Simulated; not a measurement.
# C4H8NSi at 8 levels of theory: results, times and hardware

C4H8NSi has 14 atoms, and is taken here as neutral and with spin multiplicity 2. A run at the CCSD(T)/def2-TZVPP level (309 basis functions) needed 22 s, on one NVIDIA H100 GPU and 1 thread of an AMD EPYC 7R13 (Zen 3). Every run below took under a minute.

Neighbour distances include: Si–N 1.73 Å, Si–C 1.85 Å, C–C 1.35 Å, N–H 1.01 Å. Single points, computed with an electronic-structure code. Settings: unrestricted. Each run used one NVIDIA H100 GPU and 1 thread of an AMD EPYC 7R13 (Zen 3).

| Method | Basis | Energy (hartree) | Correlation energy (hartree) | Wall time | Notes |
| --- | --- | --- | --- | --- | --- |
| PBE | def2-TZVP (240 functions) | −501.08842 | – | 3.2 s |  |
| r²SCAN | def2-TZVP (240 functions) | −501.36675 | – | 3.1 s |  |
| B3LYP | def2-TZVP (240 functions) | −501.54805 | – | 3.0 s |  |
| PBE0 | def2-TZVP (240 functions) | −501.13626 | – | 3.2 s |  |
| ωB97M-V | def2-TZVP (240 functions) | −501.39353 | – | 6.0 s |  |
| B2PLYP | def2-TZVP (240 functions) | −501.20019 | – | 3.9 s | 10 frozen orbitals |
| MP2 | def2-QZVPP (595 functions) | −500.58657 | −1.00274 | 8.0 s | 10 frozen orbitals |
| CCSD(T) | def2-TZVPP (309 functions) | −500.61704 | −1.05197 | 22 s | 10 frozen orbitals |

No ratio to PBE/def2-TZVP is drawn for the higher levels, because of different settings or searches for a lower state. ⟨S²⟩ of the unrestricted determinant reaches 1.04, against 0.75 for a pure spin state.

The CCSD(T)/def2-TZVPP run was launched with `dft run in.yaml --threads 1 --pin off --events-out ev --progress --plain --max-ram 24576MiB --backend cuda --devices 0, --max-vram 18GiB`.

Times are wall-clock times, each measured once on a host shared with other jobs, which makes it rough. Other jobs may have used the GPU too. The times of the program are those of a development build of December 2026. Unless noted, its times include a search for a lower state from other starts. Results belong to these settings; their convergence is not shown here.
